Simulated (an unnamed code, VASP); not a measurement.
# TaCuP2 at 2 levels of theory: results, times and hardware

The system is a crystal of composition TaCuP2. A relaxation of cell and atoms at the r²SCAN+rVV10 level (8 atoms, 12×12×2 k mesh) took 88 s in the unnamed code, on 4 threads of an Arm Neoverse V2.

Starting cell: 8 atoms, space group P6_3/mmc, edges of 3.266, 3.266 and 12.941 Å, angles of 90°, 90° and 120°, 14.94 Å³ per atom. Relaxation of cell and atoms, run with the unnamed code. Settings: plane waves to 500 eV with PAW; a 12×12×2 k mesh; no spin polarisation. r²SCAN+rVV10 took 88 s on 4 threads of an Arm Neoverse V2. Result: relaxed volume 15.56 Å³/atom, no gap.

The cell is the same as at the start above. Single point with forces and stress, computed with VASP 6.6.1. Settings: plane waves to 600 eV with PAW (Cu, P, Ta_pv); a 6×6×2 k mesh; no spin polarisation; PBEsol. Result: no gap, pressure 0.3 GPa, largest force 0.012 eV/Å.

The r²SCAN+rVV10 run was launched with `dft run input.yaml --threads 4 --pin off --max-ram 4608MiB --backend cpu --events-out ev --progress --plain --runs-dir out`.

Times are wall-clock times, each measured once on a host shared with other jobs, which makes it rough. The unnamed code was a development build of December 2026, and later builds may differ in speed. The results hold for the settings shown, and need not be converged.
